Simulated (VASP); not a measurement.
# InB5 at 2 levels of theory: results, times and hardware

The system is a crystal of composition InB5. A run at the r²SCAN level (6 atoms, 12×12×6 k mesh) finished in 3.8 min in VASP, with 1 MPI rank on an Intel Xeon. Every run below took under five minutes.

Cell: 6 atoms, space group P6/mmm, edges of 2.946, 2.946 and 7.978 Å, angles of 90°, 90° and 120°, 9.99 Å³ per atom. Single points with forces and stress, run with VASP 6.6.1. Settings: a 12×12×6 k mesh; no spin polarisation.
- PBE (plane waves to 500 eV with PAW (B, In_d)): 1.7 min with 1 MPI rank on an AMD EPYC (Zen 5); no gap, pressure 0.0 GPa, largest force 0.002 eV/Å
- r²SCAN (plane waves to 550 eV with PAW (B, In_d)): 3.8 min with 1 MPI rank on an Intel Xeon; no gap, pressure −1.1 GPa, largest force 0.039 eV/Å

No cost ratio is given, since the runs differ in hardware and settings. The time of r²SCAN includes a first step with PBE, which took 58 s.

Each step of the r²SCAN run was launched with `mpirun -np 1 vasp_std > vasp.out`.

Times are wall-clock times, each measured once on a host shared with other jobs, which makes it rough. The results hold for the settings shown, and need not be converged.
